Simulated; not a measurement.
# Cd15Si16P32 at 2 levels of theory: results, times and hardware

The system is a supercell of composition Cd15Si16P32 with a charge of −2 per cell. A run at the HSE06 level (63 atoms, 1×1×1 shifted k mesh) needed 30 s, on one NVIDIA GB300 GPU and 8 threads of an Arm Neoverse V2.

Cell: 63 atoms, edges of 11.289, 11.289 and 10.501 Å, angles of 90°, 21.24 Å³ per atom. Single point with forces, populations and analysis of states, run with an electronic-structure code. Settings: plane waves to 420 eV with PAW; a 1×1×1 shifted k mesh; no spin polarisation; symmetry off. HSE06 took 30 s on one NVIDIA GB300 GPU and 8 threads of an Arm Neoverse V2. Result: gap 2.43 eV, largest force 0.258 eV/Å.

Starting cell: 63 atoms, edges of 11.289, 11.289 and 10.501 Å, angles of 90°, 21.24 Å³ per atom. Its atoms' positions may differ from those above. Relaxation of the atoms, run with an electronic-structure code. Further output: populations. Settings: plane waves to 420 eV with PAW; a 1×1×1 shifted k mesh; no spin polarisation; symmetry off. PBEsol took 8.0 s on one NVIDIA GB300 GPU and 8 threads of an Arm Neoverse V2. Result: gap 1.77 eV.

The HSE06 run was launched with `dft run in.yaml --threads 8 --pin off --max-ram 118750MiB --runs-dir r --events-out ev --progress --plain --backend cuda --devices 0,`.

Each time is the wall time of a single run on a shared host, where other jobs can slow it. Other jobs may have used the GPU too. The times of the program are those of a development build of December 2026. Gaps lie between the cell's highest filled and lowest empty level on the k mesh. The results hold for the settings shown, and need not be converged.
